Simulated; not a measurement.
C4H7FGeO at 3 levels of theory: results, times and hardware

C4H7FGeO (SMILES FC1C2C[CH]1[GeH2][O]2) has 14 atoms, and is taken here as neutral and with spin multiplicity 1. A run at the CCSD(T)/def2-SVP level (151 basis functions) took 46 s, on 4 threads of an Arm Neoverse V1. Every run below took under a minute.

Neighbour distances include: Ge–O 1.83 Å, Ge–C 1.97 Å, C–F 1.38 Å, C–O 1.42 Å. Single points, computed with an electronic-structure code. Each one ran with 4 threads of an Arm Neoverse V1.

Method   Basis                       Energy (hartree)  Correlation energy (hartree)  Wall time  Notes
MP2      def2-TZVPP (332 functions)  −2406.70701       −1.40288                      9.6 s      15 frozen orbitals
CCSD(T)  def2-SVP (151 functions)    −2405.86995       −1.21925                      46 s       15 frozen orbitals

No cost ratio is given, since the runs differ in settings.

Another geometry was used too. Neighbour distances include: Ge–O 1.81 Å, Ge–C 2.01 Å, C–F 1.38 Å, C–O 1.40 Å. Single point, computed with an electronic-structure code. Settings: def2-SVP (151 functions); no search from other starts. r²SCAN-D4 took 2.5 s on 4 threads of an Arm Neoverse V1. Result: energy −2407.97924 hartree.

The CCSD(T)/def2-SVP run was launched with:
    dft run input.yaml --threads 4 --pin off --max-ram 7830MiB --events-out events.jsonl --progress --plain --runs-dir runs

Each time is the wall time of a single run on a host shared with other jobs, which makes it rough. The program was a development build of December 2026, and later builds may differ in speed. Unless noted, its times include a search for a lower state from other starts. Results belong to these settings; their convergence is not shown here.
